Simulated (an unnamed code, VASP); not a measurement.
# FePt at 7 levels of theory: results, times and hardware

The system is a crystal of composition FePt. A relaxation of cell and atoms at the B3LYP level (2 atoms, 5×5×4 k mesh) took 4.4 min in the unnamed code, on 2 threads of an Intel Xeon at 2.5 GHz (Skylake/Cascade Lake).

Starting cell: 2 atoms, space group P4/mmm, edges of 2.724, 2.724 and 3.720 Å, angles of 90°, 13.80 Å³ per atom. Relaxations of cell and atoms, run with the unnamed code. Settings: spin-polarised.

| Method | Basis | k mesh | Relaxed volume (Å³/atom) | Gap (eV) | Net moment (μB) | Wall time | Hardware | Notes |
| --- | --- | --- | --- | --- | --- | --- | --- | --- |
| PBE | PAW, 420 eV | 10×10×7 | 14.02 | none | 3.31 | 42 s | 2 threads, Intel Xeon at 2.5 GHz (Skylake/Cascade Lake) |  |
| PBEsol | PAW, 420 eV | 10×10×7 | 13.42 | none | 3.23 | 37 s | 2 threads, Intel Xeon at 2.5 GHz (Skylake/Cascade Lake) |  |
| r²SCAN | PAW, 500 eV | 10×10×7 | 13.93 | none | 3.61 | 74 s | 2 threads, Intel Xeon Platinum 8259CL (Cascade Lake) | also fields on a grid |
| HF | PAW, 420 eV | 5×5×4 | 15.85 | none | 4.54 | 10 min | 2 threads, Intel Xeon at 2.5 GHz (Skylake/Cascade Lake) | also fields on a grid |
| B3LYP | PAW, 420 eV | 5×5×4 | 14.78 | none | 3.90 | 4.4 min | 2 threads, Intel Xeon at 2.5 GHz (Skylake/Cascade Lake) |  |
| HSE06 | PAW, 420 eV | 5×5×4 | 14.19 | none | 3.90 | 3.9 min | 2 threads, Intel Xeon at 2.7 GHz |  |
| PBE0 | PAW, 420 eV | 5×5×4 | 14.19 | none | 3.90 | 5.5 min | 2 threads, Intel Xeon at 2.5 GHz (Skylake/Cascade Lake) |  |

No ratio to PBE is drawn for the higher levels, since the runs differ in hardware or settings.

The cell is the same as at the start above. Single points with forces, stress and populations, computed with VASP 6.6.1. Settings: plane waves to 520 eV with PAW (Fe, Pt); spin-polarised.

| Method | k mesh | Gap (eV) | Pressure (GPa) | Net moment (μB) | Hardware | Notes |
| --- | --- | --- | --- | --- | --- | --- |
| PBE | 12×12×9 | none | 3.1 | 3.28 | 1 MPI rank, Intel Xeon Platinum 8259CL (Cascade Lake) | also field gradients |
| r²SCAN | 12×12×9 | none | 2.1 | 3.55 | 1 MPI rank, Intel Xeon Platinum 8259CL (Cascade Lake) | also field gradients |
| HF | 5×5×4 | none | 30.2 | 3.94 | 1 MPI rank, Intel Xeon Platinum 8375C (Ice Lake) | also fields on a grid |
| PBE0 | 5×5×4 | none | 6.3 | 3.86 | 1 MPI rank, AMD EPYC 7R13 (Zen 3) | also fields on a grid |

The B3LYP run was launched with `dft run input.yaml --threads 2 --pin off --max-ram 5632MiB --backend cpu --events-out ev --progress --plain --runs-dir out`.

Times are wall-clock times, each measured once on a host shared with other jobs, which makes it rough. The times of the unnamed code are those of a development build of December 2026. With spin, its times can include a search for a lower state. The 5×5×4 mesh is coarse, and a denser one would cost more. Some runs may not have reached the lowest state. Results belong to these settings; their convergence is not shown here.
